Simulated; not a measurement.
# Timings for C2H5BClFSi: PBE, CCSD(T) and more

C2H5BClFSi (SMILES FC1([SiH3])CB1Cl) has 11 atoms, and is taken here as neutral and with spin multiplicity 1. A run at the CCSD(T)/def2-TZVPP level (278 basis functions) took 4.8 min, on 4 threads of an Arm Neoverse V2. Every run below took under five minutes.

Neighbour distances include: B–Cl 1.71 Å, Si–C 1.88 Å, C–F 1.39 Å, C–C 1.55 Å. Single points, computed with an electronic-structure code. Each run used 4 threads of an Arm Neoverse V2.

| Method | Basis | Energy (hartree) | Correlation energy (hartree) | HOMO–LUMO gap (eV) | Dipole (D) | Wall time | Notes |
| --- | --- | --- | --- | --- | --- | --- | --- |
| PBE-D4 | def2-TZVPP (278 functions) | −953.11198 | – | 3.21 | 1.35 | 3.4 s | also forces |
| r²SCAN-D4 | def2-TZVPP (278 functions) | −953.52308 | – | 3.75 | 1.42 | 7.0 s | also forces |
| B3LYP-D4 | def2-TZVPP (278 functions) | −953.74057 | – | 5.13 | 1.47 | 7.0 s | also forces |
| PBE0-D4 | def2-TZVPP (278 functions) | −953.19143 | – | 5.50 | – | 4.5 s |  |
| ωB97X-V | def2-TZVPP (278 functions) | −953.50990 | – | 10.11 | – | 11 s |  |
| B2PLYP | def2-TZVPP (278 functions) | −953.27773 | – | – | – | 8.0 s | 14 frozen orbitals |
| MP2 | def2-QZVPP (518 functions) | −952.36490 | −1.05976 | – | – | 31 s | 14 frozen orbitals |
| CCSD(T) | def2-TZVPP (278 functions) | −952.35074 | −1.07584 | – | – | 4.8 min | 14 frozen orbitals |

With matching settings and hardware, r²SCAN-D4/def2-TZVPP took about 2.1 times as long as PBE-D4/def2-TZVPP, and B3LYP-D4/def2-TZVPP about 2.1 times. No ratio to PBE-D4/def2-TZVPP is drawn for the other higher levels, since the runs differ in settings.

The CCSD(T)/def2-TZVPP run was launched with `dft run in.yaml --threads 4 --pin off --events-out ev --progress --plain --max-ram 10444MiB`.

Each time is the wall time of a single run on a shared host, where other jobs can slow it. The times of the program are those of a development build of December 2026. Unless noted, its times include a search for a lower state from other starts. The results hold for the settings shown, and need not be converged.
